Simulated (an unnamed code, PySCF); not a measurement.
How long does CCSD(T) take for CH11PSSi3?

CH11PSSi3 (SMILES CS[SiH2]P([SiH3])[SiH3]) has 17 atoms, and is taken here as neutral and with spin multiplicity 1. A run at the CCSD(T)/def2-SVP level (159 basis functions) needed 31 s in the unnamed code, on 4 threads of an Arm Neoverse V1.

Neighbour distances include: Si–S 2.14 Å, Si–P 2.22 to 2.23 Å, C–S 1.82 Å, Si–H 1.46 Å. NMR calculations with field gradients, run with PySCF 2.14.0 (with in-house routines). Settings: density fitting. Each run used 1 thread of an Intel Xeon 6975P-C (Granite Rapids).

Method  Basis                         Mean C shielding (ppm)  Mean H shielding (ppm)  HOMO–LUMO gap (eV)  Notes
BLYP    ANO-RCC-VDZP (159 functions)  167.5                   27.87                   4.41                also a triplet excitation
PBE0    pcSseg-1 (192 functions)      172.8                   27.98                   6.42

Another geometry was used too. Neighbour distances include: Si–S 2.16 Å, Si–P 2.27 to 2.28 Å, C–S 1.84 Å, Si–H 1.50 to 1.51 Å. Single points, computed with the unnamed code. Each one ran with 4 threads of an Arm Neoverse V1.

Method   Basis                       Energy (hartree)  Correlation energy (hartree)  Wall time  Notes
MP2      def2-TZVPP (395 functions)  −1650.34751       −0.89768                      16 s       26 frozen orbitals
CCSD(T)  def2-SVP (159 functions)    −1649.67212       −0.83153                      31 s       26 frozen orbitals

No cost ratio is given, since the runs differ in settings.

Another geometry was used too. Neighbour distances include: Si–S 2.14 Å, Si–P 2.21 to 2.23 Å, C–S 1.82 Å, Si–H 1.46 Å. Single point, computed with the unnamed code. Settings: def2-SVP (159 functions); no search from other starts. r²SCAN-D4 took 3.3 s on 4 threads of an Arm Neoverse V1. Result: energy −1652.09239 hartree.

The CCSD(T)/def2-SVP run was launched with:
    dft run input.yaml --threads 4 --pin off --max-ram 7830MiB --events-out events.jsonl --progress --plain --runs-dir runs

Each time is the wall time of a single run on a shared host, where other jobs can slow it. The times of the unnamed code are those of a development build of December 2026. Unless noted, its times include a search for a lower state from other starts. Results belong to these settings; their convergence is not shown here.
